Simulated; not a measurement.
How long does revPBE0 take for AlGeSiNH8?

AlGeSiNH8 has 12 atoms, and is taken here with a charge of +1 and with spin multiplicity 2. A run at the revPBE0-D4/def2-TZVPD level (249 basis functions) needed 12 s, on 4 threads of an Arm Neoverse V2. Every run below took under a minute.

Neighbour distances include: Ge–Si 2.39 Å, Al–Ge 2.52 Å, Si–N 1.84 Å, Al–N 2.06 Å. Single point with forces, computed with an electronic-structure code. Settings: def2-TZVPP (275 functions); restricted open-shell. B97M-V took 23 s on 4 threads of an Arm Neoverse V2. Result: energy −2667.74025 hartree.

Another geometry was used too. Neighbour distances include: Ge–Si 2.38 Å, Al–Ge 2.47 Å, Si–N 1.90 Å, Al–N 2.00 Å. The geometry need not be a minimum. Single point with forces, computed with an electronic-structure code. Settings: def2-TZVPD (249 functions); unrestricted. revPBE0-D4 took 12 s on 4 threads of an Arm Neoverse V2. Result: energy −2668.01113 hartree.

The revPBE0-D4/def2-TZVPD run was launched with:
    dft run in.yaml --threads 4 --pin off --events-out ev --progress --plain --max-ram 10444MiB

Times are wall-clock times, each measured once on a host shared with other jobs, which makes it rough. The times of the program are those of a development build of December 2026. Unless noted, its times include a search for a lower state from other starts. The results hold for the settings shown, and need not be converged.
